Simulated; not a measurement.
# The cost of calculations on C3H5K

C3H5K has 9 atoms, and is taken here as neutral and with spin multiplicity 1. A run at the CCSD(T)/def2-TZVP level (156 basis functions) needed 30 s, on 2 threads of an Arm Neoverse V2. Every run below took under a minute.

Neighbour distances: K–C 2.65 Å, C–C 1.35 to 1.51 Å, C–H 1.11 Å. Single points, run with an electronic-structure code. Hardware for each run: 2 threads of an Arm Neoverse V2.

| Method | Basis | Energy (hartree) | Correlation energy (hartree) | HOMO–LUMO gap (eV) | Dipole (D) | Wall time | Notes |
| --- | --- | --- | --- | --- | --- | --- | --- |
| PBE0 | def2-TZVPD (192 functions) | −716.91028 | – | 3.08 | 7.93 | 5.4 s | also forces |
| CCSD(T) | def2-TZVP (156 functions) | −716.37077 | −0.73198 | – | – | 30 s | 8 frozen orbitals |

No ratio is drawn from the two times, since the runs differ in settings.

Another geometry was used too. Neighbour distances: K–C 2.63 Å, C–C 1.32 to 1.51 Å, C–H 1.09 to 1.10 Å. Single point, computed with an electronic-structure code. Settings: def2-SVP (91 functions); no search from other starts. r²SCAN-D4 took 1.6 s on 2 threads of an Arm Neoverse V2. Result: energy −716.90703 hartree.

The CCSD(T)/def2-TZVP run was launched with `dft run input.yaml --threads 2 --pin off --max-ram 4350MiB --events-out events.jsonl --progress --plain --runs-dir runs`.

Times are wall-clock times, each measured once on a shared host, where other jobs can slow it. The times of the program are those of a development build of December 2026. Unless noted, its times include a search for a lower state from other starts. The results hold for the settings shown, and need not be converged.
